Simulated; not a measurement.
# What HF and r²SCAN cost for CH2NNa

CH2NNa has 5 atoms, and is taken here as neutral and with spin multiplicity 1. A run at the r²SCAN-D4/def2-SVP level (53 basis functions) needed 1.4 s, on 1 thread of an Arm Neoverse V1. Every run below took under ten seconds.

Neighbour distances: Na–C 2.60 Å, C–N 1.15 Å, Na–H 1.58 Å, N–H 1.00 Å. Single points, computed with an electronic-structure code. Each one ran with 1 thread of an Arm Neoverse V1.

| Method | Basis | Energy (hartree) | Wall time | Notes |
| --- | --- | --- | --- | --- |
| r²SCAN-D4 | def2-SVP (53 functions) | −256.02150 | 1.4 s | no search from other starts |
| HF | STO-3G (21 functions) | −251.97004 | 0.10 s |  |

No ratio is drawn from the two times, since the runs differ in settings.

The r²SCAN-D4/def2-SVP run was launched with `dft run input.yaml --threads 1 --pin off --max-ram 2610MiB --events-out events.jsonl --progress --plain --runs-dir runs`.

Each time is the wall time of a single run on a host shared with other jobs, which makes it rough. The program was a development build of December 2026, and later builds may differ in speed. Unless noted, its times include a search for a lower state from other starts. Results belong to these settings; their convergence is not shown here.
